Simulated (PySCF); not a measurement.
# How long does PBE0 take for C3H4CuN2?

C3H4CuN2 has 10 atoms, and is taken here with a charge of +1 and with spin multiplicity 1. A run at the PBE0-D3(BJ)/def2-TZVP level (224 basis functions) needed 17 s in PySCF, on 1 thread of an Arm Neoverse V1. Every run below took under a minute.

Neighbour distances include: Cu–N 1.89 Å, C–N 1.33 to 1.38 Å, C–C 1.37 Å, N–H 1.02 Å. Single points, computed with PySCF 2.14.0 (with in-house routines). Settings: def2-TZVP (224 functions); density fitting. Each one ran with 1 thread of an Arm Neoverse V1.

| Method | Energy (hartree) | HOMO–LUMO gap (eV) | Wall time |
| --- | --- | --- | --- |
| OPBE | −1866.97624 | 2.88 | 39 s |
| TPSS-D3(BJ) | −1866.70508 | 2.72 | 59 s |
| HF | −1863.66779 | 9.59 | 6.0 s |
| BHandHLYP | −1866.42870 | 6.24 | 16 s |
| PBE0-D3(BJ) | −1866.12501 | 4.61 | 17 s |

On like hardware and at like settings, PBE0-D3(BJ) took about 0.43 times as long as OPBE. A ratio under one can come from fewer iterations or a quieter host. No ratio to OPBE is drawn for TPSS-D3(BJ), since the runs differ in settings.

Times are wall-clock times, each measured once on a shared host, where other jobs can slow it. The results hold for the settings shown, and need not be converged.
